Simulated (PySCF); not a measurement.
# C5H5FS: results and run times by method

C5H5FS (SMILES C#CC1SCC1F) has 12 atoms, and is taken here as neutral and with spin multiplicity 1. An NMR calculation at the LC-ωPBE/pcSseg-1 level (151 basis functions) took 64 s in PySCF, on 1 thread of an Intel Xeon at 2.5 GHz. Every run below took under five minutes.

Neighbour distances: C–S 1.84 to 1.86 Å, C–F 1.36 Å, C–C 1.21 to 1.53 Å, C–H 1.07 to 1.10 Å. NMR calculations, computed with PySCF 2.14.0 (with in-house routines). Settings: pcSseg-1 (151 functions); density fitting. Hardware for each run: 1 thread of an Intel Xeon at 2.5 GHz.
- LC-ωPBE: 64 s; mean C shielding 121.1 ppm, mean H shielding 27.89 ppm, HOMO–LUMO gap 11.51 eV
- ωB97X-D (continuum solvent, chloroform; also field gradients): 51 s; mean C shielding 117.1 ppm, mean H shielding 27.64 ppm, HOMO–LUMO gap 10.10 eV

No ratio is drawn from the two times, since the runs differ in settings.

Times are wall-clock times, each measured once on a host shared with other jobs, which makes it rough. Results belong to these settings; their convergence is not shown here.
